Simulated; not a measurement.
# C3H6F2O: results and run times by method

C3H6F2O (SMILES FCCOCF) has 12 atoms, and is taken here as neutral and with spin multiplicity 1. A run at the CCSD(T)/def2-TZVPP level (270 basis functions) took 3.5 min, on 4 threads of an Intel Xeon Platinum 8488C (Sapphire Rapids). Every run below took under five minutes.

Neighbour distances: C–F 1.38 Å, C–O 1.36 to 1.41 Å, C–C 1.50 Å, C–H 1.09 to 1.10 Å. Single points, computed with an electronic-structure code. Each one ran with 4 threads of an Intel Xeon Platinum 8488C (Sapphire Rapids).

| Method | Basis | Energy (hartree) | Correlation energy (hartree) | HOMO–LUMO gap (eV) | Dipole (D) | Wall time | Notes |
| --- | --- | --- | --- | --- | --- | --- | --- |
| BLYP-D4 | def2-TZVPP (270 functions) | −392.91613 | – | 7.50 | – | 1.7 s |  |
| revPBE-D4 | def2-TZVPP (270 functions) | −392.88243 | – | 7.62 | – | 1.7 s |  |
| B97M-V | def2-TZVPP (270 functions) | −392.89282 | – | 8.29 | – | 6.5 s |  |
| r²SCAN-D4 | def2-TZVPP (270 functions) | −392.79898 | – | 8.73 | 1.06 | 3.8 s | also forces |
| HSE06-D4 | def2-TZVPP (270 functions) | −392.56337 | – | 9.29 | – | 2.4 s |  |
| LC-ωPBE | def2-TZVPP (270 functions) | −392.76822 | – | 14.95 | – | 2.1 s |  |
| PBE0-D4 | def2-TZVPP (270 functions) | −392.58208 | – | 10.07 | – | 2.4 s |  |
| PBE-QIDH | def2-TZVPP (270 functions) | −392.52549 | – | – | – | 5.5 s | 6 frozen orbitals |
| MP2 | def2-QZVPP (522 functions) | −392.34762 | −1.34196 | – | – | 24 s | 6 frozen orbitals |
| RPA@PBE | def2-TZVPP (270 functions) | −392.86269 | −1.94594 | – | – | 5.0 s | 6 frozen orbitals |
| CCSD(T) | def2-TZVPP (270 functions) | −392.30556 | −1.31760 | – | – | 3.5 min | 6 frozen orbitals |

At the same numerical settings on the same kind of machine, PBE-QIDH/def2-TZVPP took about 3.3 times as long as BLYP-D4/def2-TZVPP, RPA@PBE/def2-TZVPP about 3.0 times and CCSD(T)/def2-TZVPP about 130 times. No ratio to BLYP-D4/def2-TZVPP is drawn for r²SCAN-D4/def2-TZVPP or MP2/def2-QZVPP, since the runs differ in settings.

The CCSD(T)/def2-TZVPP run was launched with `dft run in.yaml --threads 4 --pin off --events-out ev --progress --plain --max-ram 10444MiB`.

Each time is the wall time of a single run on a host shared with other jobs, which makes it rough. The times of the program are those of a development build of December 2026. Unless noted, its times include a search for a lower state from other starts. Results belong to these settings; their convergence is not shown here.
